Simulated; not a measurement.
Timings for Al2H3SOF: LC-ωPBE and ωB97M-V

Al2H3SOF (SMILES [OH][Al]([SH])[AlH][F]) has 8 atoms, and is taken here as neutral and with spin multiplicity 3, which need not be its ground state. A run at the ωB97M-V/x2c-TZVPPall level (230 basis functions) finished in 35 s, on 2 threads of an Arm Neoverse V2. Every run below took under a minute.

Neighbour distances include: Al–S 2.19 Å, Al–Al 2.57 Å, Al–F 1.66 Å, Al–O 1.69 Å. Single points, run with an electronic-structure code. Settings: unrestricted. Each run used 2 threads of an Arm Neoverse V2.

Method   Basis                         Energy (hartree)  Dipole (D)  Wall time  Notes
LC-ωPBE  def2-TZVPD (239 functions)    −1059.71735       1.57        52 s       also forces
ωB97M-V  x2c-TZVPPall (230 functions)  −1062.07129       –           35 s

No cost ratio is given, since the runs differ in settings.

The ωB97M-V/x2c-TZVPPall run was launched with:
    dft run in.yaml --threads 2 --pin off --events-out ev --progress --plain --max-ram 4352MiB

Times are wall-clock times, each measured once on a host shared with other jobs, which makes it rough. The program was a development build of December 2026, and later builds may differ in speed. Unless noted, its times include a search for a lower state from other starts. Results belong to these settings; their convergence is not shown here.
